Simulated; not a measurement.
# How long does HSE06 take for MnSi23O48?

The system is a supercell of composition MnSi23O48. A run at the HSE06 level (72 atoms, 1×1×1 shifted k mesh) needed 18 s, on one NVIDIA GB200 GPU and 8 threads of an Arm Neoverse V2.

Cell: 72 atoms, edges of 8.389, 8.389 and 8.036 Å, angles of 90°, 7.85 Å³ per atom. Single point with forces, populations and analysis of states, computed with an electronic-structure code. Settings: plane waves to 420 eV with PAW; a 1×1×1 shifted k mesh; spin-polarised; symmetry off. HSE06 took 18 s on one NVIDIA GB200 GPU and 8 threads of an Arm Neoverse V2. Result: gap 3.87 eV, largest force 0.143 eV/Å, net moment 3.00 μB.

Starting cell: 72 atoms, edges of 8.389, 8.389 and 8.036 Å, angles of 90°, 7.85 Å³ per atom. Its atoms' positions may differ from those above. Relaxation of the atoms, computed with an electronic-structure code. Further output: populations. Settings: plane waves to 420 eV with PAW; a 1×1×1 shifted k mesh; spin-polarised; symmetry off. PBEsol took 6.5 s on one NVIDIA GB200 GPU and 8 threads of an Arm Neoverse V2. Result: gap 1.36 eV, net moment 3.00 μB.

The HSE06 run was launched with `dft run in.yaml --threads 8 --pin off --max-ram 118750MiB --runs-dir r --events-out ev --progress --plain --backend cuda --devices 0, --max-vram 170GiB`.

Each time is the wall time of a single run on a shared host, where other jobs can slow it. Other jobs may have used the GPU too. The program was a development build of December 2026, and later builds may differ in speed. With spin, its times can include a search for a lower state. Gaps lie between the cell's highest filled and lowest empty level on the k mesh. The 1×1×1 mesh is coarse, and a denser one would cost more. The results hold for the settings shown, and need not be converged.
